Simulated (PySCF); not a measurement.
# C3H9NOSi: results and run times by method

C3H9NOSi (SMILES O[SiH]1CCCN1) has 15 atoms, and is taken here as neutral and with spin multiplicity 1. An NMR calculation at the PBE0/pcSseg-1 level (154 basis functions) took 15 s in PySCF, on 1 thread of an Arm Neoverse V1. Every run below took under five minutes.

Neighbour distances include: Si–O 1.67 Å, Si–N 1.73 Å, Si–C 1.89 Å, C–N 1.45 Å. NMR calculations, computed with PySCF 2.14.0 (with in-house routines). Settings: density fitting. Hardware for each run: 1 thread of an Arm Neoverse V1.

| Method | Basis | Mean C shielding (ppm) | Mean H shielding (ppm) | HOMO–LUMO gap (eV) | Wall time | Notes |
| --- | --- | --- | --- | --- | --- | --- |
| PBE | pcSseg-2 (349 functions) | 147.4 | 29.06 | 5.11 | 81 s |  |
| PBE0 | pcSseg-1 (154 functions) | 155.8 | 29.23 | 8.00 | 15 s | continuum solvent, tetrahydrofuran |

No cost ratio is given, since the runs differ in settings.

Each time is the wall time of a single run on a host shared with other jobs, which makes it rough. The results hold for the settings shown, and need not be converged.
